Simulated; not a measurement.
# CuBr2F2 at 3 levels of theory: results, times and hardware

CuBr2F2 has 5 atoms, and is taken here with a charge of −1 and with spin multiplicity 3, which need not be its ground state. A run at the PBE0-D4/def2-TZVPD level (242 basis functions) took 2.2 min, on 4 threads of an Arm Neoverse V1. Every run below took under five minutes.

Neighbour distances: Cu–Br 2.61 Å, Cu–F 1.85 to 1.86 Å. Single points, computed with an electronic-structure code. Settings: def2-TZVPD (242 functions); unrestricted; no search from other starts. Each run used 4 threads of an Arm Neoverse V1.

| Method | Energy (hartree) | Wall time | Notes |
| --- | --- | --- | --- |
| PBE-D4 | −6987.57410 | 39 s | started from an earlier run |
| PBE0-D4 | −6987.71782 | 2.2 min |  |
| ωB97M-V | −6988.31114 | 87 s | started from an earlier run |

No ratio to PBE-D4 is drawn for PBE0-D4 or ωB97M-V, because of different settings or a start from an earlier run.

The PBE0-D4 run was launched with `dft run in.yaml --threads 4 --pin off --events-out ev --progress --plain --max-ram 4787MiB`.

Each time is the wall time of a single run on a shared host, where other jobs can slow it. The times of the program are those of a development build of December 2026. The results hold for the settings shown, and need not be converged.
